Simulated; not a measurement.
# The cost of calculations on C7H9B

C7H9B (SMILES B1C=CC=CCC=C1) has 17 atoms, and is taken here as neutral and with spin multiplicity 1. A run at the CCSD(T)/def2-SVP level (157 basis functions) took 53 s, on 4 threads of an Arm Neoverse V1. Every run below took under a minute.

Neighbour distances: C–C 1.35 to 1.51 Å, B–C 1.54 to 1.55 Å, C–H 1.10 Å, B–H 1.21 Å. Single points, run with an electronic-structure code. Hardware for each run: 4 threads of an Arm Neoverse V1.

| Method | Basis | Energy (hartree) | Correlation energy (hartree) | Wall time | Notes |
| --- | --- | --- | --- | --- | --- |
| MP2 | def2-TZVPP (374 functions) | −296.26256 | −1.21805 | 15 s | 8 frozen orbitals |
| CCSD(T) | def2-SVP (157 functions) | −295.84683 | −1.12087 | 53 s | 8 frozen orbitals |

No ratio is drawn from the two times, since the runs differ in settings.

Another geometry was used too. Neighbour distances: C–C 1.34 to 1.50 Å, B–C 1.54 Å, C–H 1.08 to 1.09 Å, B–H 1.18 Å. Single point, computed with an electronic-structure code. Settings: def2-SVP (157 functions); no search from other starts. r²SCAN-D4 took 2.8 s on 4 threads of an Arm Neoverse V1. Result: energy −296.54791 hartree.

The CCSD(T)/def2-SVP run was launched with `dft run input.yaml --threads 4 --pin off --max-ram 7830MiB --events-out events.jsonl --progress --plain --runs-dir runs`.

Each time is the wall time of a single run on a host shared with other jobs, which makes it rough. The times of the program are those of a development build of December 2026. Unless noted, its times include a search for a lower state from other starts. The results hold for the settings shown, and need not be converged.
